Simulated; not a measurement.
# C5H6ClF: results and run times by method

C5H6ClF (SMILES FC12CC1CC2Cl) has 13 atoms, and is taken here as neutral and with spin multiplicity 1. A run at the r²SCAN-D4/def2-SVP level (132 basis functions) took 2.2 s, on 4 threads of an Arm Neoverse V1. Every run below took under ten seconds.

Neighbour distances: C–Cl 1.77 Å, C–F 1.35 Å, C–C 1.49 to 1.55 Å, C–H 1.08 to 1.09 Å. Single points, computed with an electronic-structure code. Hardware for each run: 4 threads of an Arm Neoverse V1.

| Method | Basis | Energy (hartree) | Wall time | Notes |
| --- | --- | --- | --- | --- |
| r²SCAN-D4 | def2-SVP (132 functions) | −753.56575 | 2.2 s | no search from other starts |
| HF | STO-3G (45 functions) | −743.08517 | 0.18 s |  |

No cost ratio is given, since the runs differ in settings.

The r²SCAN-D4/def2-SVP run was launched with `dft run input.yaml --threads 4 --pin off --max-ram 7830MiB --events-out events.jsonl --progress --plain --runs-dir runs`.

Each time is the wall time of a single run on a shared host, where other jobs can slow it. The times of the program are those of a development build of December 2026. Unless noted, its times include a search for a lower state from other starts. Results belong to these settings; their convergence is not shown here.
